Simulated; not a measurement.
CH6NPSi: results and run times by method

CH6NPSi has 10 atoms, and is taken here with a charge of +1 and with spin multiplicity 2. A run at the CCSD(T)/cc-pVDZ level (94 basis functions) took 71 s, on 1 thread of an Intel Xeon Platinum 8488C (Sapphire Rapids).

Neighbour distances include: Si–P 2.24 Å, Si–N 1.72 Å, Si–C 1.83 Å, C–N 1.50 Å. Single points, run with an electronic-structure code. Settings: cc-pVDZ (94 functions); unrestricted. Each one ran with 1 thread of an Intel Xeon Platinum 8488C (Sapphire Rapids).

Method   Energy (hartree)  Correlation energy (hartree)  Wall time  Notes
BLYP     −726.90473        –                             12 s
PBE      −726.52816        –                             13 s
r²SCAN   −726.85001        –                             19 s
HF       −725.15637        –                             16 s
B3LYP    −726.99209        –                             16 s
PBE0     −726.59383        –                             15 s
ωB97M-V  −726.86030        –                             67 s
B2PLYP   −726.58610        –                             23 s       12 frozen orbitals
MP2      −725.64247        −0.48610                      13 s       12 frozen orbitals
CCSD(T)  −725.72501        −0.56864                      71 s       12 frozen orbitals

No ratio to PBE is drawn for the higher levels, because of different settings or searches for a lower state. MP2 gives 85 % of the correlation energy of CCSD(T).

The CCSD(T) run was launched with:
    dft run in.yaml --threads 1 --pin off --max-ram 2610MiB --events-out events.jsonl --progress --plain --runs-dir runs

Each time is the wall time of a single run on a shared host, where other jobs can slow it. The program was a development build of December 2026, and later builds may differ in speed. Unless noted, its times include a search for a lower state from other starts. Results belong to these settings; their convergence is not shown here.
